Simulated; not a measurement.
# The cost of calculations on Ga64As63N

The system is a supercell of composition Ga64As63N. A run at the r²SCAN level (128 atoms, 2×2×2 shifted k mesh) needed 35 s, on one NVIDIA H100 GPU and 4 threads of an AMD EPYC 7R13 (Zen 3). Every run below took under five minutes.

Cell: 128 atoms, edges of 16.023 Å, angles of 60°, 22.72 Å³ per atom. Single points with forces, computed with an electronic-structure code. Settings: a 2×2×2 shifted k mesh; no spin polarisation. Each one ran with one NVIDIA H100 GPU and 4 threads of an AMD EPYC 7R13 (Zen 3).
- PBE (plane waves to 420 eV with PAW (an earlier set); started from an earlier run; also populations and analysis of states): 78 s; gap 0.71 eV, largest force 0.041 eV/Å
- r²SCAN (plane waves to 500 eV with PAW (an earlier set)): 35 s; gap 1.00 eV, largest force 0.064 eV/Å

No ratio is drawn from the two times, since the runs differ in settings.

Each time is the wall time of a single run on a shared host, where other jobs can slow it. Other jobs may have used the GPU too. The program was a development build of December 2026, and later builds may differ in speed. Gaps lie between the cell's highest filled and lowest empty level on the k mesh. Results belong to these settings; their convergence is not shown here.
